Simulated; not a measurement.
# CFGaLiO at 2 levels of theory: results, times and hardware

CFGaLiO (SMILES O=[C][Li-][Ga+][F]) has 5 atoms, and is taken here as neutral and with spin multiplicity 2. A run at the r²SCAN-D4/def2-SVP level (83 basis functions) finished in 3.6 s, on 2 threads of an Arm Neoverse V1. Every run below took under ten seconds.

Neighbour distances: Ga–F 1.82 Å, Li–Ga 2.67 Å, C–O 1.19 Å, Li–C 2.05 Å. Single points, run with an electronic-structure code. Settings: unrestricted. Each run used 2 threads of an Arm Neoverse V1.
- r²SCAN-D4 (def2-SVP, 83 functions; no search from other starts): 3.6 s; energy −2145.01653 hartree
- HF (STO-3G, 38 functions): 5.4 s; energy −2117.54461 hartree

No ratio is drawn from the two times, since the runs differ in settings. ⟨S²⟩ of the unrestricted determinant reaches 1.61, against 0.75 for a pure spin state.

The r²SCAN-D4/def2-SVP run was launched with `dft run input.yaml --threads 2 --pin off --max-ram 4350MiB --events-out events.jsonl --progress --plain --runs-dir runs`.

Each time is the wall time of a single run on a shared host, where other jobs can slow it. The program was a development build of December 2026, and later builds may differ in speed. Unless noted, its times include a search for a lower state from other starts. Results belong to these settings; their convergence is not shown here.
